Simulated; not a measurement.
What r²SCAN and CCSD(T) cost for CH2AlBCl

CH2AlBCl (SMILES B=[CH][Al+][Cl]) has 6 atoms, and is taken here with a charge of +1 and with spin multiplicity 1. A run at the CCSD(T)/def2-TZVP level (148 basis functions) finished in 37 s, on 1 thread of an Intel Xeon at 2.5 GHz (Skylake/Cascade Lake).

Neighbour distances include: Al–Cl 2.02 Å, Al–C 1.83 Å, B–C 1.40 Å, C–H 1.10 Å. Single points, computed with an electronic-structure code. Each run used 1 thread of an Intel Xeon at 2.5 GHz (Skylake/Cascade Lake).

Method   Basis                       Energy (hartree)  Correlation energy (hartree)  HOMO–LUMO gap (eV)  Wall time  Notes
PBE0     def2-TZVPD (181 functions)  −766.20892        –                             5.39                14 s       also forces
CCSD(T)  def2-TZVP (148 functions)   −765.47122        −0.52905                      –                   37 s       12 frozen orbitals

No ratio is drawn from the two times, since the runs differ in settings.

Another geometry was used too. Neighbour distances include: Al–Cl 1.98 Å, Al–C 1.92 Å, B–C 1.40 Å, C–H 1.09 Å. Single point, run with an electronic-structure code. Settings: def2-SVP (74 functions); no search from other starts. r²SCAN-D4 took 3.6 s on 1 thread of an Intel Xeon at 2.5 GHz (Skylake/Cascade Lake). Result: energy −766.14431 hartree, HOMO–LUMO gap 3.65 eV.

The CCSD(T)/def2-TZVP run was launched with:
    dft run input.yaml --threads 1 --pin off --max-ram 2610MiB --events-out events.jsonl --progress --plain --runs-dir runs

Times are wall-clock times, each measured once on a shared host, where other jobs can slow it. The times of the program are those of a development build of December 2026. Unless noted, its times include a search for a lower state from other starts. The results hold for the settings shown, and need not be converged.
